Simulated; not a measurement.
# Timings for MgMn2P2H4O10: PBE and r²SCAN

The system is a periodic cell of composition MgMn2P2H4O10. A run at the r²SCAN level (19 atoms, 5×5×3 k mesh) finished in 7.9 min, on 2 threads of an Intel Xeon at 2.5 GHz (Skylake/Cascade Lake).

Cell: 19 atoms, space group P1, edges of 5.219, 5.563 and 7.960 Å, angles of 102.2°, 107.5° and 103.5°, 10.75 Å³ per atom. Single points with forces, stress, populations and field gradients, computed with an electronic-structure code. Settings: a 5×5×3 k mesh; spin-polarised. Each run used 2 threads of an Intel Xeon at 2.5 GHz (Skylake/Cascade Lake).

| Method | Basis | Gap (eV) | Pressure (GPa) | Largest force (eV/Å) | Wall time |
| --- | --- | --- | --- | --- | --- |
| PBE | PAW, 420 eV | 2.23 | −0.4 | 0.421 | 3.8 min |
| r²SCAN | PAW, 500 eV | 3.18 | −5.1 | 0.525 | 7.9 min |

No ratio is drawn from the two times, since the runs differ in settings.

The r²SCAN run was launched with `dft run input.yaml --threads 2 --pin off --max-ram 5120MiB --backend cpu --events-out ev --progress --plain --runs-dir out`.

Times are wall-clock times, each measured once on a shared host, where other jobs can slow it. The program was a development build of December 2026, and later builds may differ in speed. With spin, its times can include a search for a lower state. Gaps are read on the k mesh, which can miss the band edges. The results hold for the settings shown, and need not be converged.
